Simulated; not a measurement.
# How long does HSE06 take for W17S36?

The system is a supercell of composition W17S36. A run at the HSE06 level (53 atoms, 1×1×1 shifted k mesh) needed 60 s, on one NVIDIA H100 GPU and 2 threads of an AMD EPYC 7R13 (Zen 3), building on an earlier run. Every run below took under five minutes.

Cell: 53 atoms, edges of 9.381, 9.381 and 12.165 Å, angles of 90°, 90° and 120°, 17.49 Å³ per atom. Single points with forces, run with an electronic-structure code. Settings: a 1×1×1 shifted k mesh; spin-polarised; total moment held. Each one ran with one NVIDIA H100 GPU and 2 threads of an AMD EPYC 7R13 (Zen 3).
- PBE (plane waves to 550 eV with PAW (an earlier set)): 3.1 s; gap 0.13 eV, largest force 0.027 eV/Å, net moment 2.00 μB
- r²SCAN (plane waves to 500 eV with PAW (an earlier set)): 7.5 s; gap 0.30 eV, largest force 0.308 eV/Å, net moment 2.00 μB
- HSE06 (plane waves to 420 eV with PAW (an earlier set); started from an earlier run; also populations, field gradients and analysis of states): 60 s; largest force 0.539 eV/Å

No ratio to PBE is drawn for r²SCAN or HSE06, since the runs differ in settings. At one k point in this cell, the results of HSE06 may be off.

Each time is the wall time of a single run on a shared host, where other jobs can slow it. Other jobs may have used the GPU too. The times of the program are those of a development build of December 2026. With spin, its times can include a search for a lower state. Gaps lie between the cell's highest filled and lowest empty level on the k mesh. The 1×1×1 mesh is coarse, and a denser one would cost more. Results belong to these settings; their convergence is not shown here.
